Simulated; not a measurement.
# How long does CCSDT(Q) take for TiH2?

TiH2 has 3 atoms, and is taken here as neutral and with spin multiplicity 3, which need not be its ground state. A run at the CCSDT(Q)/def2-TZVPP level (92 basis functions) took 4.4 min, on 1 thread of an Arm Neoverse V1. Every run below took under five minutes.

Neighbour distances: Ti–H 1.85 Å. Single points, run with an electronic-structure code. Settings: unrestricted.

| Method | Basis | Energy (hartree) | Correlation energy (hartree) | Wall time | Hardware | Notes |
| --- | --- | --- | --- | --- | --- | --- |
| PBE | def2-TZVPP (92 functions) | −850.28946 | – | 49 s | 1 thread, Arm Neoverse V1 |  |
| revPBE | def2-TZVPP (92 functions) | −850.42758 | – | 33 s | 1 thread, Arm Neoverse V1 |  |
| r²SCAN | def2-TZVPP (92 functions) | −850.49309 | – | 3.0 min | 1 thread, Arm Neoverse V1 |  |
| HF | def2-TZVPP (92 functions) | −849.53230 | – | 9.5 s | 1 thread, Arm Neoverse V1 |  |
| B3LYP | def2-TZVPP (92 functions) | −850.55829 | – | 25 s | 1 thread, Arm Neoverse V1 |  |
| PBE0 | def2-TZVPP (92 functions) | −850.32874 | – | 22 s | 1 thread, Arm Neoverse V1 |  |
| ωB97M-V | def2-TZVPP (92 functions) | −850.47099 | – | 1.7 min | 1 thread, Arm Neoverse V1 |  |
| B2PLYP | def2-TZVPP (92 functions) | −850.28388 | – | 39 s | 1 thread, Arm Neoverse V1 | 9 frozen orbitals |
| RPA@PBE | def2-TZVPP (92 functions) | −849.71502 | −0.21707 | 60 s | 1 thread, Arm Neoverse V1 | 9 frozen orbitals |
| CCSD(T) | def2-TZVPP (92 functions) | −849.62951 | −0.09735 | 78 s | 1 thread, Arm Neoverse V1 | 9 frozen orbitals |
| CCSD(T) | def2-QZVPP (153 functions) | −849.65011 | −0.10108 | 44 s | 1 × NVIDIA H100 + 2 threads, AMD EPYC 7R13 (Zen 3) | 9 frozen orbitals |
| CCSDT(Q) | def2-TZVPP (92 functions) | −849.63020 | −0.09804 | 4.4 min | 1 thread, Arm Neoverse V1 | 9 frozen orbitals |

No ratio to PBE/def2-TZVPP is drawn for the higher levels, because of different hardware or settings or searches for a lower state. CCSDT(Q)/def2-TZVPP lies 0.69 millihartree below CCSD(T)/def2-TZVPP.

The CCSDT(Q)/def2-TZVPP run was launched with `dft run in.yaml --threads 1 --pin off --events-out ev --progress --plain --max-ram 2393MiB`.

Each time is the wall time of a single run on a shared host, where other jobs can slow it. Other jobs may have used the GPU too. The program was a development build of December 2026, and later builds may differ in speed. Unless noted, its times include a search for a lower state from other starts. The results hold for the settings shown, and need not be converged.
